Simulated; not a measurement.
# What PBE and r²SCAN cost for Hf2Ge3

The system is a crystal of composition Hf2Ge3. A run at the r²SCAN level (10 atoms, 12×12×2 k mesh) took 55 s, on 1 thread of an Intel Xeon 6975P-C (Granite Rapids). Every run below took under five minutes.

Cell: 10 atoms, space group P6_3/mmc, edges of 3.805, 3.805 and 16.067 Å, angles of 90°, 90° and 120°, 20.14 Å³ per atom. Single points with forces and stress, computed with an electronic-structure code. Settings: a 12×12×2 k mesh; no spin polarisation. Hardware for each run: 1 thread of an Intel Xeon 6975P-C (Granite Rapids).
- PBE (plane waves to 420 eV with PAW; also bands on a path, DOS, Bader charges, populations and fields on a grid): 3.0 min; no gap, pressure 0.0 GPa, largest force 0.007 eV/Å
- r²SCAN (plane waves to 500 eV with PAW): 55 s; no gap, pressure −2.2 GPa, largest force 0.119 eV/Å

No cost ratio is given, since the runs differ in settings.

The r²SCAN run was launched with `dft run input.yaml --threads 1 --pin off --max-ram 2560MiB --backend cpu --events-out ev --progress --plain --runs-dir out`.

Each time is the wall time of a single run on a shared host, where other jobs can slow it. The times of the program are those of a development build of December 2026. Results belong to these settings; their convergence is not shown here.
